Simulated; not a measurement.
# Timings for TiNH2: PBE, CCSDT(Q) and more

TiNH2 has 4 atoms, and is taken here as neutral and with spin multiplicity 2. A run at the CCSDT(Q)/def2-SVP level (55 basis functions) took 2.5 min, on 1 thread of an Arm Neoverse V2.

Neighbour distances: Ti–N 1.91 Å, N–H 1.01 Å. Single points, computed with an electronic-structure code. Hardware for each run: 1 thread of an Arm Neoverse V2.

| Method | Basis | Energy (hartree) | Correlation energy (hartree) | Dipole (D) | Wall time | Notes |
| --- | --- | --- | --- | --- | --- | --- |
| PBE | def2-SVP (55 functions) | −904.89365 | – | – | 58 s | unrestricted |
| r²SCAN | def2-SVP (55 functions) | −905.12279 | – | 0.50 | 4.4 min | unrestricted; also forces |
| HF | def2-SVP (55 functions) | −903.86492 | – | – | 9.0 s | unrestricted |
| B3LYP | def2-SVP (55 functions) | −905.20759 | – | – | 47 s | unrestricted |
| BHLYP | def2-SVP (55 functions) | −905.13478 | – | – | 25 s | unrestricted |
| r²SCAN0 | def2-SVP (55 functions) | −905.09516 | – | – | 95 s | unrestricted |
| B2PLYP | def2-SVP (55 functions) | −904.86992 | – | – | 43 s | 10 frozen orbitals; unrestricted |
| MP2 | 6-31G* (55 functions) | −904.14486 | −0.22886 | – | 7.5 s | 10 frozen orbitals; restricted open-shell; also forces |
| RPA@PBE | def2-SVP (55 functions) | −904.23376 | −0.44174 | – | 84 s | 10 frozen orbitals; unrestricted |
| CCSD(T) | def2-SVP (55 functions) | −904.10816 | −0.27909 | – | 51 s | 10 frozen orbitals; restricted open-shell; also forces |
| CCSDT(Q) | def2-SVP (55 functions) | −904.11124 | −0.28217 | – | 2.5 min | 10 frozen orbitals; restricted open-shell |

No ratio to PBE/def2-SVP is drawn for the higher levels, because of different settings or searches for a lower state. ⟨S²⟩ of the unrestricted determinant reaches 1.75, against 0.75 for a pure spin state. CCSDT(Q)/def2-SVP lies 3.08 millihartree below CCSD(T)/def2-SVP. The T1 diagnostic reaches 0.055, so coupled cluster is less dependable here than usual.

The CCSDT(Q)/def2-SVP run was launched with `dft run in.yaml --threads 1 --pin off --events-out ev --progress --plain --max-ram 2393MiB`.

Times are wall-clock times, each measured once on a host shared with other jobs, which makes it rough. The times of the program are those of a development build of December 2026. Unless noted, its times include a search for a lower state from other starts. Results belong to these settings; their convergence is not shown here.
